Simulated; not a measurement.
# What HF and r²SCAN cost for GaB2SiH4Cl

GaB2SiH4Cl has 9 atoms, and is taken here as neutral and with spin multiplicity 1. A run at the r²SCAN-D4/def2-SVP level (116 basis functions) finished in 2.8 s, on 2 threads of an Intel Xeon Platinum 8259CL (Cascade Lake). Every run below took under ten seconds.

Neighbour distances include: Ga–Cl 2.45 Å, B–Cl 1.81 Å, B–Si 1.89 to 1.90 Å, Si–H 1.48 Å. Single points, run with an electronic-structure code. Each run used 2 threads of an Intel Xeon Platinum 8259CL (Cascade Lake).

| Method | Basis | Energy (hartree) | HOMO–LUMO gap (eV) | Wall time | Notes |
| --- | --- | --- | --- | --- | --- |
| r²SCAN-D4 | def2-SVP (116 functions) | −2726.01716 | 2.11 | 2.8 s | no search from other starts |
| HF | STO-3G (50 functions) | −2692.02560 | – | 2.6 s |  |

No cost ratio is given, since the runs differ in settings.

The r²SCAN-D4/def2-SVP run was launched with `dft run input.yaml --threads 2 --pin off --max-ram 4350MiB --events-out events.jsonl --progress --plain --runs-dir runs`.

Times are wall-clock times, each measured once on a host shared with other jobs, which makes it rough. The times of the program are those of a development build of December 2026. Unless noted, its times include a search for a lower state from other starts. The results hold for the settings shown, and need not be converged.
